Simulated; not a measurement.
# What HF and r²SCAN cost for CLiNSe

CLiNSe (SMILES [Li][C]#[N+][Se-]) has 4 atoms, and is taken here as neutral and with spin multiplicity 1. A run at the r²SCAN-D4/def2-SVP level (69 basis functions) finished in 2.9 s, on 1 thread of an Intel Xeon at 2.5 GHz (Skylake/Cascade Lake).

Neighbour distances: N–Se 1.70 Å, C–N 1.18 Å, Li–C 1.88 Å. Single points, run with an electronic-structure code. Each one ran with 1 thread of an Intel Xeon at 2.5 GHz (Skylake/Cascade Lake).
- r²SCAN-D4 (def2-SVP, 69 functions; no search from other starts): 2.9 s; energy −2501.48009 hartree
- HF (STO-3G, 33 functions): 0.60 s; energy −2471.98638 hartree

No cost ratio is given, since the runs differ in settings.

The r²SCAN-D4/def2-SVP run was launched with `dft run input.yaml --threads 1 --pin off --max-ram 2610MiB --events-out events.jsonl --progress --plain --runs-dir runs`.

Times are wall-clock times, each measured once on a shared host, where other jobs can slow it. The times of the program are those of a development build of December 2026. Unless noted, its times include a search for a lower state from other starts. The results hold for the settings shown, and need not be converged.
